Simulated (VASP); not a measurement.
# The cost of calculations on FePb2O5

The system is a crystal of composition FePb2O5. A run at the r²SCAN level (8 atoms, 8×8×8 k mesh) finished in 1.7 h in VASP, with 1 MPI rank on an AMD EPYC (Zen 5).

Cell: 8 atoms, space group F-43m, edges of 6.359 Å, angles of 60°, 22.73 Å³ per atom. Single points with forces, stress and populations, computed with VASP 6.6.1. Settings: an 8×8×8 k mesh; spin-polarised.
- PBE (plane waves to 600 eV with PAW (Fe, O, Pb_d)): 44 min with 1 MPI rank on an Intel Xeon (Emerald Rapids); gap 0.06 eV, pressure 0.6 GPa, largest force 0.428 eV/Å, net moment 2.00 μB
- r²SCAN (plane waves to 660 eV with PAW (Fe, O, Pb_d)): 1.7 h with 1 MPI rank on an AMD EPYC (Zen 5); no gap, pressure −1.1 GPa, largest force 0.350 eV/Å, net moment 0.64 μB

No ratio is drawn from the two times, since the runs differ in hardware and settings. The time of r²SCAN includes a first step with PBE, which took 52 min.

Each step of the r²SCAN run was launched with `mpirun -np 1 vasp_std > vasp.out`.

Each time is the wall time of a single run on a host shared with other jobs, which makes it rough. Gaps are read on the k mesh, which can miss the band edges. Results belong to these settings; their convergence is not shown here.
